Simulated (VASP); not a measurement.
# The cost of calculations on Cd3SO2

The system is a crystal of composition Cd3SO2. A run at the r²SCAN level (6 atoms, 12×12×4 k mesh) needed 14 min in VASP, with 1 MPI rank on an Intel Xeon (Emerald Rapids).

Cell: 6 atoms, space group P3m1, edges of 3.794, 3.794 and 9.432 Å, angles of 90°, 90° and 120°, 19.60 Å³ per atom. Single points with forces and stress, run with VASP 6.6.1. Settings: a 12×12×4 k mesh; no spin polarisation.

| Method | Basis | Gap (eV) | Pressure (GPa) | Largest force (eV/Å) | Wall time | Hardware | Notes |
| --- | --- | --- | --- | --- | --- | --- | --- |
| PBE | PAW (Cd, O, S), 520 eV | none | 0.7 | 0.041 | 6.2 min | 1 MPI rank, Intel Xeon Platinum 8259CL (Cascade Lake) |  |
| r²SCAN | PAW (Cd, O, S), 660 eV | none | −2.1 | 0.044 | 14 min | 1 MPI rank, Intel Xeon (Emerald Rapids) | also fields on a grid |

No ratio is drawn from the two times, since the runs differ in hardware and settings. The time of r²SCAN includes a first step with PBE, which took 4.0 min.

Each step of the r²SCAN run was launched with `mpirun -np 1 vasp_std > vasp.out`.

Times are wall-clock times, each measured once on a host shared with other jobs, which makes it rough. Results belong to these settings; their convergence is not shown here.
